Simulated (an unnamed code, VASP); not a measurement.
# How long does r²SCAN take for Cd6S6?

The system is a slab of composition Cd6S6. A relaxation of the atoms at the r²SCAN level (12 atoms, 6×4×1 k mesh) needed 23 s in the unnamed code, on one NVIDIA H100 GPU and 2 threads of an AMD EPYC 7R13 (Zen 3).

Starting cell: 12 atoms, edges of 4.161, 6.780 and 22.408 Å, angles of 90°. Relaxation of the atoms, computed with the unnamed code. Settings: plane waves to 500 eV with PAW (an earlier set); a 6×4×1 k mesh; no spin polarisation. r²SCAN took 23 s on one NVIDIA H100 GPU and 2 threads of an AMD EPYC 7R13 (Zen 3). Result: gap 1.86 eV.

Another structure of this composition, at the start: 12 atoms, edges of 4.195, 6.836 and 22.477 Å, angles of 90°. Relaxation of the atoms, computed with VASP 6.6.1. Settings: plane waves to 450 eV with PAW (Cd, S); a 6×4×1 k mesh; no spin polarisation; PBE. Result: gap 1.45 eV.

Times are wall-clock times, each measured once on a host shared with other jobs, which makes it rough. Other jobs may have used the GPU too. The unnamed code was a development build of December 2026, and later builds may differ in speed. Gaps lie between the cell's highest filled and lowest empty level on the k mesh. Results belong to these settings; their convergence is not shown here.
